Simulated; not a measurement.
# C3H4Si at 6 levels of theory: results, times and hardware

C3H4Si has 8 atoms, and is taken here as neutral and with spin multiplicity 1. A run at the CCSD(T)/def2-TZVPP level (191 basis functions) finished in 45 s, on 2 threads of an Arm Neoverse V2. Every run below took under a minute.

Neighbour distances: Si–C 1.68 Å, C–C 1.26 to 1.31 Å, Si–H 1.47 Å, C–H 1.08 Å. Single points, run with an electronic-structure code. Settings: def2-TZVPP (191 functions). Each run used 2 threads of an Arm Neoverse V2.

| Method | Energy (hartree) | Correlation energy (hartree) | HOMO–LUMO gap (eV) | Wall time | Notes |
| --- | --- | --- | --- | --- | --- |
| PBE-D4 | −405.85125 | – | – | 1.9 s |  |
| r²SCAN-D4 | −406.05191 | – | – | 4.3 s |  |
| B3LYP-D4 | −406.18616 | – | – | 2.3 s |  |
| PBE0-D4 | −405.87996 | – | 3.97 | 2.6 s |  |
| ωB97M-V | −406.06662 | – | – | 8.0 s |  |
| CCSD(T) | −405.43412 | −0.64685 | – | 45 s | 8 frozen orbitals |

At the same numerical settings on the same kind of machine, r²SCAN-D4 took about 2.2 times as long as PBE-D4, ωB97M-V about 4.1 times and CCSD(T) about 23 times.

The CCSD(T) run was launched with `dft run in.yaml --threads 2 --pin off --events-out ev --progress --plain --max-ram 4352MiB`.

Times are wall-clock times, each measured once on a host shared with other jobs, which makes it rough. The times of the program are those of a development build of December 2026. Unless noted, its times include a search for a lower state from other starts. The results hold for the settings shown, and need not be converged.
